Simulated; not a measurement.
# Timings for LiBSiHF: HF and r²SCAN

LiBSiHF (SMILES [Li][Si]BF) has 5 atoms, and is taken here as neutral and with spin multiplicity 1. A run at the r²SCAN-D4/def2-SVP level (60 basis functions) finished in 2.7 s, on 1 thread of an AMD EPYC (Zen 3). Every run below took under ten seconds.

Neighbour distances: B–Si 1.88 Å, Li–Si 2.42 Å, B–F 1.37 Å, B–H 1.18 Å. Single points, computed with an electronic-structure code. Hardware for each run: 1 thread of an AMD EPYC (Zen 3).
- r²SCAN-D4 (def2-SVP, 60 functions; no search from other starts): 2.7 s; energy −421.97306 hartree
- HF (STO-3G, 25 functions): 0.66 s; energy −415.87076 hartree

No ratio is drawn from the two times, since the runs differ in settings.

The r²SCAN-D4/def2-SVP run was launched with `dft run input.yaml --threads 1 --pin off --max-ram 2610MiB --events-out events.jsonl --progress --plain --runs-dir runs`.

Each time is the wall time of a single run on a host shared with other jobs, which makes it rough. The program was a development build of December 2026, and later builds may differ in speed. Unless noted, its times include a search for a lower state from other starts. Results belong to these settings; their convergence is not shown here.
